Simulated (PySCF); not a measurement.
# C8H9B: results and run times by method

C8H9B (SMILES C=CB1C=CC=CC=C1) has 18 atoms, and is taken here as neutral and with spin multiplicity 1. An NMR calculation at the PBE0/pcSseg-1 level (198 basis functions) took 44 s in PySCF, on 1 thread of an Arm Neoverse V1. Every run below took under a minute.

Neighbour distances: C–C 1.34 to 1.42 Å, B–C 1.53 to 1.57 Å, C–H 1.09 to 1.10 Å. NMR calculations, computed with PySCF 2.14.0 (with in-house routines). Settings: pcSseg-1 (198 functions); density fitting. Each run used 1 thread of an Arm Neoverse V1.
- PBE0 (continuum solvent, cyclohexane): 44 s; mean C shielding 32.5 ppm, mean H shielding 23.65 ppm, HOMO–LUMO gap 4.77 eV
- ωB97X-D: 40 s; mean C shielding 32.8 ppm, mean H shielding 23.90 ppm, HOMO–LUMO gap 8.11 eV

No ratio is drawn from the two times, since the runs differ in settings.

Times are wall-clock times, each measured once on a host shared with other jobs, which makes it rough. The results hold for the settings shown, and need not be converged.
